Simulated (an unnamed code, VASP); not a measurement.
# Te at 3 levels of theory: results, times and hardware

The system is a crystal of composition Te. A run at the HSE06 level (4 atoms, 6×4×2 k mesh) finished in 10 min in VASP, on one NVIDIA H100 GPU and 1 MPI rank on an Intel Xeon Platinum 8481C (Sapphire Rapids).

Cell: 4 atoms, space group Pmc2_1, edges of 3.131, 4.743 and 8.986 Å, angles of 90°, 33.36 Å³ per atom. Single points with forces and stress, computed with VASP 6.6.1. Settings: plane waves to 520 eV with PAW (Te); a 6×4×2 k mesh; no spin polarisation.

| Method | Gap (eV) | Pressure (GPa) | Largest force (eV/Å) | Wall time | Hardware | Notes |
| --- | --- | --- | --- | --- | --- | --- |
| PBE | none | 0.0 | 0.271 | 30 s | 1 MPI rank, Intel Xeon Platinum 8488C (Sapphire Rapids) |  |
| r²SCAN | none | −0.6 | 0.382 | 2.3 min | 1 MPI rank, AMD EPYC 9R45 (Zen 5) |  |
| HSE06 | none | −2.5 | 0.511 | 10 min | 1 × NVIDIA H100 + 1 MPI rank, Intel Xeon Platinum 8481C (Sapphire Rapids) | also fields on a grid |

No ratio to PBE is drawn for r²SCAN or HSE06, since the runs differ in hardware or settings. The times of r²SCAN and HSE06 include a first step with PBE, which took 23 s and 25 s.

The starting cell is the same as above. Relaxations of cell and atoms, run with the unnamed code. Further output: fields on a grid. Settings: a 14×10×6 k mesh; no spin polarisation. Each run used 2 threads of an Intel Xeon 6975P-C (Granite Rapids).

| Method | Basis | Relaxed volume (Å³/atom) | Gap (eV) |
| --- | --- | --- | --- |
| PBE | PAW, 420 eV | 32.77 | none |
| r²SCAN | PAW (an earlier set), 500 eV | 32.74 | none |

Each step of the HSE06 run was launched with `mpirun -np 1 vasp_std > vasp.out`.

Times are wall-clock times, each measured once on a host shared with other jobs, which makes it rough. Other jobs may have used the GPU too. The unnamed code was a development build of December 2026. Results belong to these settings; their convergence is not shown here.
